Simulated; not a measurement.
# Timings for MgAlBH3OF: r²SCAN, CCSD(T) and more

MgAlBH3OF has 8 atoms, and is taken here as neutral and with spin multiplicity 1. A run at the CCSD(T)/def2-SVP level (93 basis functions) took 9.9 s, on 1 thread of an Arm Neoverse V2. Every run below took under a minute.

Neighbour distances include: Mg–Al 2.72 Å, Al–O 1.81 Å, Mg–F 2.18 Å, B–F 1.41 Å. Single points, run with an electronic-structure code. Each one ran with 1 thread of an Arm Neoverse V2.

| Method | Basis | Energy (hartree) | Correlation energy (hartree) | Wall time | Notes |
| --- | --- | --- | --- | --- | --- |
| MP2 | def2-TZVPP (209 functions) | −643.36037 | −0.85604 | 6.0 s | 9 frozen orbitals |
| CCSD(T) | def2-SVP (93 functions) | −642.70043 | −0.59648 | 9.9 s | 9 frozen orbitals |

No ratio is drawn from the two times, since the runs differ in settings.

Another geometry was used too. Neighbour distances include: Mg–Al 2.55 Å, Al–O 1.74 Å, Mg–F 2.40 Å, B–F 1.39 Å. Single point, computed with an electronic-structure code. Settings: def2-SVP (93 functions); no search from other starts. r²SCAN-D4 took 2.9 s on 1 thread of an Arm Neoverse V2. Result: energy −643.90082 hartree.

The CCSD(T)/def2-SVP run was launched with `dft run input.yaml --threads 1 --pin off --max-ram 2610MiB --events-out events.jsonl --progress --plain --runs-dir runs`.

Each time is the wall time of a single run on a shared host, where other jobs can slow it. The times of the program are those of a development build of December 2026. Unless noted, its times include a search for a lower state from other starts. The results hold for the settings shown, and need not be converged.
